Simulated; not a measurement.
# TiH5O3Cl: results and run times by method

TiH5O3Cl has 10 atoms, and is taken here as neutral and with spin multiplicity 1. A geometry optimisation at the B3LYP-D4/def2-SVP level (116 basis functions) needed 55 s, on 4 threads of an Arm Neoverse V1. Every run below took under a minute.

Neighbour distances at the start: Ti–Cl 2.34 Å, Ti–O 1.77 to 1.78 Å, O–H 0.97 Å, H–H 0.72 Å. No bond of normal length joins TiH3O3Cl and H2, which come within 2.58 Å. Geometry optimisation, run with an electronic-structure code. Settings: def2-SVP (116 functions). B3LYP-D4 took 55 s on 4 threads of an Arm Neoverse V1. Result: energy −1538.16686 hartree, dipole 3.61 D.

Neighbour distances at the start: Ti–Cl 2.34 Å, Ti–O 1.74 to 1.75 Å, O–H 0.94 Å, H–H 0.71 Å. No bond of normal length joins TiH3O3Cl and H2, which come within 2.58 Å. Geometry optimisation, computed with an electronic-structure code. Settings: def2-SVP (116 functions). HF took 58 s on 2 threads of an Arm Neoverse V1. Result: energy −1535.14537 hartree, dipole 3.95 D.

The B3LYP-D4 run was launched with `dft run input.yaml --threads 4 --pin off --max-ram 5120MiB --backend cpu --events-out ev --progress --plain --runs-dir out`.

Each time is the wall time of a single run on a host shared with other jobs, which makes it rough. The program was a development build of December 2026, and later builds may differ in speed. Unless noted, its times include a search for a lower state from other starts. The results hold for the settings shown, and need not be converged.
